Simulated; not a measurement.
# What PBE0 and full CI cost for HBr

HBr has 2 atoms, and is taken here with a charge of +1 and with spin multiplicity 4, which need not be its ground state. A run at the full CI/cc-pVDZ level (32 basis functions) finished in 3.9 s, on 1 thread of an Arm Neoverse V1. Every run below took under a minute.

Neighbour distances at the start: Br–H 1.51 Å. Geometry optimisation, run with an electronic-structure code. Settings: def2-TZVP (54 functions); unrestricted. PBE0 took 46 s on 1 thread of an Arm Neoverse V1. Result: energy −2573.87832 hartree.

Another geometry was used too. Neighbour distances: Br–H 1.42 Å. Single point, computed with an electronic-structure code. Settings: cc-pVDZ (32 functions); restricted open-shell. full CI (14 frozen orbitals) took 3.9 s on 1 thread of an Arm Neoverse V1. Result: energy −2572.42955 hartree.

The full CI/cc-pVDZ run was launched with `dft run in.yaml --threads 1 --pin off --events-out ev --progress --plain --max-ram 1843MiB`.

Times are wall-clock times, each measured once on a shared host, where other jobs can slow it. The times of the program are those of a development build of December 2026. Unless noted, its times include a search for a lower state from other starts. Results belong to these settings; their convergence is not shown here.
